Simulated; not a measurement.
# What PBE and HSE06 cost for Mo31S63F

The system is a supercell of composition Mo31S63F with a charge of −2 per cell. A run at the HSE06 level (95 atoms, 1×1×1 shifted k mesh) finished in 4.0 min, on one NVIDIA H100 GPU and 4 threads of an AMD EPYC 7R13 (Zen 3), building on an earlier run.

Cell: 95 atoms, edges of 12.489, 12.489 and 12.083 Å, angles of 90°, 90° and 120°, 17.18 Å³ per atom. Single points with forces, computed with an electronic-structure code. Settings: spin-polarised; total moment held. Each one ran with one NVIDIA H100 GPU and 4 threads of an AMD EPYC 7R13 (Zen 3).
- PBE (plane waves to 420 eV with PAW (an earlier set); 2×2×2 shifted mesh; started from an earlier run; also populations, field gradients and analysis of states): 43 s; gap 0.15 eV, largest force 0.119 eV/Å, net moment 1.00 μB
- r²SCAN (plane waves to 500 eV with PAW (an earlier set); 1×1×1 shifted mesh): 14 s; gap 0.31 eV, largest force 0.225 eV/Å, net moment 1.00 μB
- HSE06 (plane waves to 420 eV with PAW (an earlier set); 1×1×1 shifted mesh; started from an earlier run; also populations, field gradients and analysis of states): 4.0 min; gap 0.73 eV, largest force 0.590 eV/Å, net moment 1.00 μB

No ratio to PBE is drawn for r²SCAN or HSE06, since the runs differ in settings.

Each time is the wall time of a single run on a host shared with other jobs, which makes it rough. Other jobs may have used the GPU too. The program was a development build of December 2026, and later builds may differ in speed. With spin, its times can include a search for a lower state. Gaps lie between the cell's highest filled and lowest empty level on the k mesh. Results belong to these settings; their convergence is not shown here.
